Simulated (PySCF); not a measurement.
# C3H12N2Si at 2 levels of theory: results, times and hardware

C3H12N2Si (SMILES CN(N)[SiH](C)C) has 18 atoms, and is taken here as neutral and with spin multiplicity 1. A TDDFT calculation at the B3LYP/def2-SVPD level (220 basis functions) took 51 s in PySCF, on 1 thread of an Arm Neoverse N1. Every run below took under a minute.

Neighbour distances include: Si–N 1.76 Å, Si–C 1.90 to 1.97 Å, N–N 1.42 Å, C–N 1.47 Å. TDDFT calculation with polarisability, computed with PySCF 2.14.0 (with in-house routines). Settings: def2-SVPD (220 functions); density fitting. B3LYP (5 singlets and 2 triplets) took 51 s on 1 thread of an Arm Neoverse N1. Result: lowest singlet excitation 5.60 eV, HOMO–LUMO gap 6.51 eV.

The geometry is the same as above. NMR calculation with field gradients, computed with PySCF 2.14.0 (with in-house routines). Settings: pcSseg-1 (169 functions); density fitting. PBE0 took 33 s on 1 thread of an Arm Neoverse N1. Result: mean C shielding 161.5 ppm, mean H shielding 28.91 ppm, HOMO–LUMO gap 7.62 eV.

Each time is the wall time of a single run on a host shared with other jobs, which makes it rough. The results hold for the settings shown, and need not be converged.
